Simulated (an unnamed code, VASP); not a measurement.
# Al7SiCN7 at 2 levels of theory: results, times and hardware

The system is a periodic cell of composition Al7SiCN7. A run at the HSE06 level (96 atoms, 1×1×1 shifted k mesh) took 37 s in the unnamed code, on one NVIDIA H100 GPU and 2 threads of an AMD EPYC 7R13 (Zen 3).

Cell: 96 atoms, space group P1, edges of 9.399, 10.835 and 9.928 Å, angles of 90°, 10.53 Å³ per atom. Single point with forces, populations and analysis of states, computed with the unnamed code. Settings: plane waves to 420 eV with PAW; a 1×1×1 shifted k mesh; no spin polarisation; symmetry off. HSE06 took 37 s on one NVIDIA H100 GPU and 2 threads of an AMD EPYC 7R13 (Zen 3). Result: gap 3.23 eV, largest force 0.241 eV/Å.

Another cell: 96 atoms, space group P1, edges of 9.328, 10.771 and 9.982 Å, angles of 90°, 10.45 Å³ per atom. Single point with forces and stress, run with VASP 6.6.1. Settings: plane waves to 520 eV with PAW (Al, C, N, Si); a 1×1×1 shifted k mesh; no spin polarisation; symmetry off; PBEsol with 1 MPI rank on an AMD EPYC 7R43 (Zen 3). Result: gap 0.15 eV, pressure 2.6 GPa, largest force 4.730 eV/Å.

The forces show that the atoms are well away from equilibrium. A busy host probably lengthened the run of PBEsol.

The HSE06 run was launched with `dft run in.yaml --threads 2 --pin off --max-ram 20900MiB --runs-dir r --events-out ev --progress --plain --backend cuda --devices 0, --max-vram 18GiB`.

Each time is the wall time of a single run on a host shared with other jobs, which makes it rough. Other jobs may have used the GPU too. The unnamed code was a development build of December 2026, and later builds may differ in speed. Gaps are read on the k mesh, which can miss the band edges. The results hold for the settings shown, and need not be converged.
